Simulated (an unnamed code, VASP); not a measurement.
What r²SCAN cost for Zn24O23

The system is a supercell of composition Zn24O23. A run at the r²SCAN level (47 atoms, 3×2×2 k mesh) finished in 4.3 min in the unnamed code, on 4 threads of an Intel Xeon 6975P-C (Granite Rapids).

Starting cell: 47 atoms, edges of 8.428 Å, angles of 84.7°, 12.59 Å³ per atom. Relaxation of the atoms, computed with VASP 6.6.1. Settings: plane waves to 520 eV with PAW (O, Zn); a 1×1×1 k mesh; no spin polarisation. PBE result: gap 1.99 eV.

Another structure of this composition: 47 atoms, edges of 6.499, 9.748 and 10.411 Å, angles of 90°, 90° and 120°, 12.15 Å³ per atom. Single point with forces, stress, populations and field gradients, run with the unnamed code. Settings: plane waves to 500 eV with PAW; a 3×2×2 k mesh; spin-polarised. r²SCAN took 4.3 min on 4 threads of an Intel Xeon 6975P-C (Granite Rapids). Result: gap 1.83 eV, pressure −3.5 GPa, largest force 0.197 eV/Å.

The r²SCAN run was launched with:
    dft run input.yaml --threads 4 --pin off --max-ram 10240MiB --backend cpu --events-out ev --progress --plain --runs-dir out

Times are wall-clock times, each measured once on a shared host, where other jobs can slow it. The unnamed code was a development build of December 2026, and later builds may differ in speed. With spin, its times can include a search for a lower state. Gaps lie between the cell's highest filled and lowest empty level on the k mesh. The 1×1×1 mesh is coarse, and a denser one would cost more. Some runs may not have reached the lowest state. The results hold for the settings shown, and need not be converged.
